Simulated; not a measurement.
# C4H9GeNSi at 3 levels of theory: results, times and hardware

C4H9GeNSi (SMILES [SiH3]c1c[nH]c[c]1[GeH3]) has 16 atoms, and is taken here as neutral and with spin multiplicity 1. A run at the CCSD(T)/def2-SVP level (165 basis functions) needed 2.7 min, on 2 threads of an Intel Xeon at 2.5 GHz (Skylake/Cascade Lake). Every run below took under five minutes.

Neighbour distances include: Ge–C 1.93 Å, Si–C 1.86 Å, C–N 1.36 to 1.37 Å, C–C 1.38 to 1.44 Å. Single points, run with an electronic-structure code. Each run used 2 threads of an Intel Xeon at 2.5 GHz (Skylake/Cascade Lake).

| Method | Basis | Energy (hartree) | Correlation energy (hartree) | Wall time | Notes |
| --- | --- | --- | --- | --- | --- |
| MP2 | def2-TZVPP (371 functions) | −2576.76102 | −1.23389 | 55 s | 19 frozen orbitals |
| CCSD(T) | def2-SVP (165 functions) | −2576.05457 | −1.12309 | 2.7 min | 19 frozen orbitals |

No ratio is drawn from the two times, since the runs differ in settings.

Another geometry was used too. Neighbour distances include: Ge–C 1.92 Å, Si–C 1.87 Å, C–N 1.36 Å, C–C 1.37 to 1.43 Å. Single point, run with an electronic-structure code. Settings: def2-SVP (165 functions); no search from other starts. r²SCAN-D4 took 9.9 s on 2 threads of an Intel Xeon at 2.5 GHz (Skylake/Cascade Lake). Result: energy −2578.40810 hartree, HOMO–LUMO gap 5.62 eV.

The CCSD(T)/def2-SVP run was launched with `dft run input.yaml --threads 2 --pin off --max-ram 5220MiB --events-out events.jsonl --progress --plain --runs-dir runs`.

Times are wall-clock times, each measured once on a shared host, where other jobs can slow it. The program was a development build of December 2026, and later builds may differ in speed. Unless noted, its times include a search for a lower state from other starts. Results belong to these settings; their convergence is not shown here.
